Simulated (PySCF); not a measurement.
# LuN3O6: results and run times by method

LuN3O6 has 10 atoms, and is taken here as neutral and with spin multiplicity 1. A run at the ωB97X level (159 basis functions) finished in 27 s in PySCF, on 4 threads of an Intel Xeon Platinum 8175M (Skylake), building on an earlier run. Every run below took under a minute.

Neighbour distances: Lu–O 2.30 Å, Lu–N 2.75 Å, N–O 1.28 Å. Single points with forces, run with PySCF 2.14.0. Settings: Lu lcecp-1-SVP with ECP60, O def2-SVP, N def2-SVP (159 functions); density fitting; 14 f electrons in the core, outside the multiplicity; started from an earlier run. Each run used 4 threads of an Intel Xeon Platinum 8175M (Skylake).
- BP86: 20 s; energy −655.19395 hartree, HOMO–LUMO gap 2.69 eV
- revPBE: 20 s; energy −654.98326 hartree, HOMO–LUMO gap 2.71 eV
- r²SCAN: 30 s; energy −654.81684 hartree, HOMO–LUMO gap 3.10 eV
- ωB97X: 27 s; energy −654.93729 hartree, HOMO–LUMO gap 10.29 eV

No ratio to BP86 is drawn for r²SCAN or ωB97X, because of a start from an earlier run.

The ωB97X run was launched with `OMP_NUM_THREADS=4 python run.py`.

Each time is the wall time of a single run on a shared host, where other jobs can slow it. The results hold for the settings shown, and need not be converged.
